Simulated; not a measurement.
# C4H5 at 2 levels of theory: results, times and hardware

C4H5 has 9 atoms, and is taken here with a charge of +1 and with spin multiplicity 1. A run at the r²SCAN-D4/def2-SVP level (81 basis functions) took 0.90 s, on 2 threads of an Intel Xeon at 2.7 GHz. Every run below took under ten seconds.

Neighbour distances: C–C 1.26 to 1.70 Å, C–H 1.07 to 1.09 Å. Single points, computed with an electronic-structure code. Each run used 2 threads of an Intel Xeon at 2.7 GHz.

| Method | Basis | Energy (hartree) | Wall time | Notes |
| --- | --- | --- | --- | --- |
| r²SCAN-D4 | def2-SVP (81 functions) | −154.80564 | 0.90 s | no search from other starts |
| HF | STO-3G (25 functions) | −152.14882 | 0.18 s |  |

No ratio is drawn from the two times, since the runs differ in settings.

The r²SCAN-D4/def2-SVP run was launched with `dft run input.yaml --threads 2 --pin off --max-ram 4350MiB --events-out events.jsonl --progress --plain --runs-dir runs`.

Each time is the wall time of a single run on a host shared with other jobs, which makes it rough. The program was a development build of December 2026, and later builds may differ in speed. Unless noted, its times include a search for a lower state from other starts. The results hold for the settings shown, and need not be converged.
